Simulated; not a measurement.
CH5NO3W at 8 levels of theory: results, times and hardware

CH5NO3W has 11 atoms, and is taken here with a charge of +1 and with spin multiplicity 2. A run at the CCSD(T)/def2-TZVPP level (281 basis functions) needed 29 s, on one NVIDIA H100 GPU and 2 threads of an AMD EPYC 7R13 (Zen 3).

Neighbour distances include: W–O 1.71 to 1.87 Å, W–N 1.94 Å, C–O 1.41 Å, N–H 1.01 Å. Single points, run with an electronic-structure code. Settings: unrestricted; core potential. Hardware for each run: one NVIDIA H100 GPU and 2 threads of an AMD EPYC 7R13 (Zen 3).

Method     Basis                       Energy (hartree)  Correlation energy (hartree)  Wall time  Notes
PBE-D4     def2-TZVPP (281 functions)  −388.32554        –                             6.0 s
r²SCAN-D4  def2-TZVPP (281 functions)  −388.49118        –                             8.0 s
B3LYP-D4   def2-TZVPP (281 functions)  −388.63164        –                             6.5 s
PBE0-D4    def2-TZVPP (281 functions)  −388.22999        –                             4.7 s
ωB97M-V    def2-TZVPP (281 functions)  −388.37236        –                             19 s
B2PLYP     def2-TZVPP (281 functions)  −388.26635        –                             8.0 s      5 frozen orbitals
MP2        def2-QZVPP (516 functions)  −387.81433        −1.64695                      17 s       5 frozen orbitals
CCSD(T)    def2-TZVPP (281 functions)  −387.75024        −1.59879                      29 s       5 frozen orbitals

No ratio to PBE-D4/def2-TZVPP is drawn for the higher levels, because of different settings or searches for a lower state. ⟨S²⟩ of the unrestricted determinant reaches 1.07, against 0.75 for a pure spin state.

The CCSD(T)/def2-TZVPP run was launched with:
    dft run in.yaml --threads 2 --pin off --events-out ev --progress --plain --max-ram 31744MiB --backend cuda --devices 0, --max-vram 18GiB

Times are wall-clock times, each measured once on a host shared with other jobs, which makes it rough. Other jobs may have used the GPU too. The program was a development build of December 2026, and later builds may differ in speed. Unless noted, its times include a search for a lower state from other starts. The results hold for the settings shown, and need not be converged.
